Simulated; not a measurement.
# The cost of calculations on CHLiPSb

CHLiPSb has 5 atoms, and is taken here as neutral and with spin multiplicity 1. A run at the r²SCAN-D4/def2-SVP level (72 basis functions) needed 4.2 s, on 1 thread of an Arm Neoverse N1.

Neighbour distances include: C–Sb 2.08 Å, Li–Sb 2.66 Å, C–P 1.58 Å, Li–C 2.19 Å. Single points, run with an electronic-structure code. Hardware for each run: 1 thread of an Arm Neoverse N1.

| Method | Basis | Energy (hartree) | Wall time | Notes |
| --- | --- | --- | --- | --- |
| r²SCAN-D4 | def2-SVP (72 functions) | −627.69677 | 4.2 s | no search from other starts; core potential |
| HF | STO-3G (47 functions) | −6633.56627 | 0.93 s |  |

No cost ratio is given, since the runs differ in settings.

The r²SCAN-D4/def2-SVP run was launched with `dft run input.yaml --threads 1 --pin off --max-ram 2610MiB --events-out events.jsonl --progress --plain --runs-dir runs`.

Times are wall-clock times, each measured once on a shared host, where other jobs can slow it. The program was a development build of December 2026, and later builds may differ in speed. Unless noted, its times include a search for a lower state from other starts. The results hold for the settings shown, and need not be converged.
